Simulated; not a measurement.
# The cost of calculations on Pd2CuGa

The system is a crystal of composition Pd2CuGa. A relaxation of cell and atoms at the r²SCAN level (4 atoms, 14×14×14 k mesh) needed 3.2 min, on 1 thread of an Arm Neoverse V1. Every run below took under five minutes.

Starting cell: 4 atoms, space group Fm-3m, edges of 4.315 Å, angles of 60°, 14.20 Å³ per atom. Relaxations of cell and atoms, computed with an electronic-structure code. Settings: a 14×14×14 k mesh; no spin polarisation. Each run used 1 thread of an Arm Neoverse V1.

| Method | Basis | Relaxed volume (Å³/atom) | Gap (eV) | Wall time |
| --- | --- | --- | --- | --- |
| PBE | PAW, 420 eV | 14.16 | none | 40 s |
| r²SCAN | PAW, 500 eV | 13.70 | none | 3.2 min |

No ratio is drawn from the two times, since the runs differ in settings.

The r²SCAN run was launched with `dft run input.yaml --threads 1 --pin off --max-ram 2560MiB --backend cpu --events-out ev --progress --plain --runs-dir out`.

Times are wall-clock times, each measured once on a shared host, where other jobs can slow it. The program was a development build of December 2026, and later builds may differ in speed. The results hold for the settings shown, and need not be converged.
